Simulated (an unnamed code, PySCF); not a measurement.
# What LDA and CCSD(T) cost for C2H2OZn

C2H2OZn has 6 atoms, and is taken here as neutral and with spin multiplicity 1. A run at the CCSD(T)/def2-TZVPP level (185 basis functions) took 81 s in the unnamed code, on 2 threads of an Arm Neoverse V1.

Neighbour distances include: Zn–O 2.02 Å, Zn–C 1.96 to 2.23 Å, C–O 1.31 Å, C–C 1.35 Å. Single points, computed with the unnamed code. Hardware for each run: 2 threads of an Arm Neoverse V1.

| Method | Basis | Energy (hartree) | Correlation energy (hartree) | HOMO–LUMO gap (eV) | Dipole (D) | Wall time | Notes |
| --- | --- | --- | --- | --- | --- | --- | --- |
| LDA | def2-TZVPP (185 functions) | −1927.87813 | – | 1.14 | – | 1.8 s |  |
| revPBE-D4 | def2-TZVPP (185 functions) | −1931.86449 | – | 1.12 | – | 2.8 s |  |
| B97M-V | def2-TZVPP (185 functions) | −1931.63216 | – | 1.27 | – | 13 s |  |
| r²SCAN-D4 | def2-TZVPP (185 functions) | −1931.91360 | – | 1.42 | 2.61 | 7.5 s | also forces |
| BHLYP-D4 | def2-TZVPP (185 functions) | −1931.87460 | – | 4.53 | – | 3.9 s |  |
| HSE06-D4 | def2-TZVPP (185 functions) | −1931.57687 | – | 2.14 | – | 4.0 s |  |
| PBE0-D4 | def2-TZVPP (185 functions) | −1931.58574 | – | 2.90 | – | 3.7 s |  |
| B2PLYP | def2-TZVPP (185 functions) | −1931.61252 | – | – | – | 8.5 s | 12 frozen orbitals |
| MP2 | def2-QZVPP (331 functions) | −1930.70253 | −1.13423 | – | – | 23 s | 12 frozen orbitals |
| RPA@PBE | def2-TZVPP (185 functions) | −1930.94138 | −1.50097 | – | – | 7.5 s | 12 frozen orbitals |
| CCSD(T) | def2-TZVPP (185 functions) | −1930.58365 | −1.06454 | – | – | 81 s | 12 frozen orbitals |

On like hardware and at like settings, B2PLYP/def2-TZVPP took about 4.9 times as long as LDA/def2-TZVPP, RPA@PBE/def2-TZVPP about 4.3 times and CCSD(T)/def2-TZVPP about 46 times. No ratio to LDA/def2-TZVPP is drawn for r²SCAN-D4/def2-TZVPP or MP2/def2-QZVPP, since the runs differ in settings.

Another geometry was used too. Neighbour distances include: Zn–O 2.00 Å, Zn–C 1.98 to 2.26 Å, C–O 1.31 Å, C–C 1.35 Å. Single points, computed with PySCF 2.14.0. Each run used 1 thread of an Intel Xeon at 2.5 GHz (Skylake/Cascade Lake).

| Method | Basis | Energy (hartree) | HOMO–LUMO gap (eV) | Dipole (D) | Notes |
| --- | --- | --- | --- | --- | --- |
| B97-D-D3M(BJ) | def2-TZVPP (185 functions) | −1932.79288 | 0.99 | 2.54 | density fitting with def2-universal-jkfit |
| G₀W₀@M08-HX | def2-SVPD (113 functions) | – | 6.27 | – |  |

The GW gap is that between quasiparticle levels.

The CCSD(T)/def2-TZVPP run was launched with `dft run in.yaml --threads 2 --pin off --events-out ev --progress --plain --max-ram 4352MiB`.

Times are wall-clock times, each measured once on a shared host, where other jobs can slow it. The times of the unnamed code are those of a development build of December 2026. Unless noted, its times include a search for a lower state from other starts. The results hold for the settings shown, and need not be converged.
